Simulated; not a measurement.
# What HF and r²SCAN cost for GeSi2H2O

GeSi2H2O (SMILES [O]1[Si][SiH]=[GeH]1) has 6 atoms, and is taken here as neutral and with spin multiplicity 1. A run at the r²SCAN-D4/def2-SVP level (92 basis functions) finished in 2.3 s, on 2 threads of an Intel Xeon Platinum 8259CL (Cascade Lake).

Neighbour distances include: Ge–Si 2.54 Å, Ge–O 1.95 Å, Si–Si 2.32 Å, Si–O 1.60 Å. Single points, computed with an electronic-structure code. Hardware for each run: 2 threads of an Intel Xeon Platinum 8259CL (Cascade Lake).
- r²SCAN-D4 (def2-SVP, 92 functions; no search from other starts): 2.3 s; energy −2731.75657 hartree, HOMO–LUMO gap 1.40 eV
- HF (STO-3G, 43 functions): 0.59 s; energy −2697.83258 hartree

No cost ratio is given, since the runs differ in settings.

The r²SCAN-D4/def2-SVP run was launched with `dft run input.yaml --threads 2 --pin off --max-ram 4350MiB --events-out events.jsonl --progress --plain --runs-dir runs`.

Times are wall-clock times, each measured once on a shared host, where other jobs can slow it. The times of the program are those of a development build of December 2026. Unless noted, its times include a search for a lower state from other starts. Results belong to these settings; their convergence is not shown here.
